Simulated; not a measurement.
# How long does r²SCAN take for SiPNH5?

SiPNH5 (SMILES [SiH2]NP) has 8 atoms, and is taken here as neutral and with spin multiplicity 2. A run at the r²SCAN-D4/def2-SVP level (75 basis functions) finished in 6.0 s, on 1 thread of an Intel Xeon at 2.5 GHz (Skylake/Cascade Lake). Every run below took under ten seconds.

Neighbour distances include: P–N 1.70 Å, Si–N 1.75 Å, P–H 1.41 Å, Si–H 1.46 Å. Single points, run with an electronic-structure code. Settings: unrestricted. Each one ran with 1 thread of an Intel Xeon at 2.5 GHz (Skylake/Cascade Lake).
- r²SCAN-D4 (def2-SVP, 75 functions; no search from other starts): 6.0 s; energy −688.23251 hartree
- HF (STO-3G, 28 functions): 0.57 s; energy −679.11598 hartree

No ratio is drawn from the two times, since the runs differ in settings.

The r²SCAN-D4/def2-SVP run was launched with `dft run input.yaml --threads 1 --pin off --max-ram 2610MiB --events-out events.jsonl --progress --plain --runs-dir runs`.

Times are wall-clock times, each measured once on a shared host, where other jobs can slow it. The program was a development build of December 2026, and later builds may differ in speed. Unless noted, its times include a search for a lower state from other starts. Results belong to these settings; their convergence is not shown here.
